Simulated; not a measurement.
# CH3Ge: results and run times by method

CH3Ge has 5 atoms, and is taken here with a charge of +1 and with spin multiplicity 1. A run at the CCSDT(Q)/cc-pVDZ level (56 basis functions) finished in 8.5 s, on 1 thread of an Arm Neoverse V2.

Neighbour distances: Ge–C 1.75 Å, Ge–H 1.52 to 1.53 Å, C–H 1.08 Å. Single points, run with an electronic-structure code. Hardware for each run: 1 thread of an Arm Neoverse V2.

| Method | Basis | Energy (hartree) | Correlation energy (hartree) | Wall time | Notes |
| --- | --- | --- | --- | --- | --- |
| BLYP | cc-pVDZ (56 functions) | −2116.44526 | – | 6.5 s | unrestricted |
| PBE | cc-pVDZ (56 functions) | −2116.03156 | – | 6.0 s | unrestricted |
| r²SCAN | cc-pVDZ (56 functions) | −2116.37256 | – | 25 s | unrestricted; also forces |
| HF | cc-pVDZ (56 functions) | −2114.53317 | – | 2.3 s | unrestricted |
| B3LYP | cc-pVDZ (56 functions) | −2116.45482 | – | 4.8 s | unrestricted |
| PBE0 | cc-pVDZ (56 functions) | −2116.09337 | – | 5.5 s | unrestricted; also forces |
| ωB97M-V | cc-pVDZ (56 functions) | −2116.25909 | – | 23 s | unrestricted; also forces |
| B2PLYP | cc-pVDZ (56 functions) | −2115.94030 | – | 6.0 s | 15 frozen orbitals; unrestricted |
| MP2 | cc-pVDZ (56 functions) | −2114.69144 | −0.15827 | 6.5 s | 15 frozen orbitals; unrestricted |
| RPA@PBE | cc-pVDZ (56 functions) | −2114.84530 | −0.35203 | 8.5 s | 15 frozen orbitals; unrestricted |
| FIC-NEVPT4(SD)(2,2) | 6-31G (44 functions) | −2114.31641 | – | 1.1 s | frozen core; no search from other starts |
| CCSD(T) | cc-pVDZ (56 functions) | −2114.73079 | −0.22883 | 2.3 s | 15 frozen orbitals; also forces |
| CCSDT(Q) | cc-pVDZ (56 functions) | −2114.73331 | −0.23135 | 8.5 s | 15 frozen orbitals |

No ratio to PBE/cc-pVDZ is drawn for the higher levels, because of different settings or searches for a lower state. ⟨S²⟩ of the unrestricted determinant reaches 1.01, against 0.00 for a pure spin state. CCSDT(Q)/cc-pVDZ lies 2.52 millihartree below CCSD(T)/cc-pVDZ.

The CCSDT(Q)/cc-pVDZ run was launched with `dft run in.yaml --threads 1 --pin off --events-out ev --progress --plain --max-ram 2393MiB`.

Times are wall-clock times, each measured once on a shared host, where other jobs can slow it. The program was a development build of December 2026, and later builds may differ in speed. Unless noted, its times include a search for a lower state from other starts. The results hold for the settings shown, and need not be converged.
